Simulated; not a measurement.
Ag2Cl: results and run times by method

Ag2Cl has 3 atoms, and is taken here with a charge of +1 and with spin multiplicity 1. A run at the CCSD(T)/def2-TZVPP level (154 basis functions) took 11 s, on 4 threads of an Arm Neoverse V1, building on an earlier run.

Neighbour distances: Ag–Cl 2.39 Å. Single points, computed with an electronic-structure code. Settings: core potential; started from an earlier run. Each run used 4 threads of an Arm Neoverse V1.

Method     Basis                       Energy (hartree)  Correlation energy (hartree)  HOMO–LUMO gap (eV)  Wall time  Notes
LDA        def2-TZVP (117 functions)   −751.97543        –                             2.86                0.60 s     no search from other starts
PBE-D4     def2-TZVP (117 functions)   −753.83126        –                             2.95                1.1 s      no search from other starts
B97M-V     def2-TZVP (117 functions)   −753.85873        –                             3.44                4.2 s      no search from other starts
r²SCAN-D4  def2-TZVP (117 functions)   −754.06128        –                             3.50                2.6 s      no search from other starts
HF         def2-TZVP (117 functions)   −751.61981        –                             11.53               0.65 s     no search from other starts
HSE06-D4   def2-TZVP (117 functions)   −753.83331        –                             4.53                1.7 s      no search from other starts; also forces
PBE0-D4    def2-TZVP (117 functions)   −753.84248        –                             5.30                1.6 s
PBE-QIDH   def2-TZVP (117 functions)   −753.51370        –                             –                   2.4 s      5 frozen orbitals; no search from other starts
MP2        def2-TZVP (117 functions)   −752.71148        −1.09167                      –                   0.85 s     5 frozen orbitals; no search from other starts
RPA@PBE    def2-TZVP (117 functions)   −753.04599        −1.47928                      –                   2.2 s      5 frozen orbitals; no search from other starts
CCSD(T)    def2-TZVPP (154 functions)  −753.09763        −1.47644                      –                   11 s       5 frozen orbitals; no search from other starts

No ratio to PBE-D4/def2-TZVP is drawn for the higher levels, because of different settings or a start from an earlier run.

The CCSD(T)/def2-TZVPP run was launched with:
    dft run in.yaml --threads 4 --pin off --events-out ev --progress --plain --max-ram 3916MiB

Each time is the wall time of a single run on a host shared with other jobs, which makes it rough. The times of the program are those of a development build of December 2026. Unless noted, its times include a search for a lower state from other starts. The results hold for the settings shown, and need not be converged.
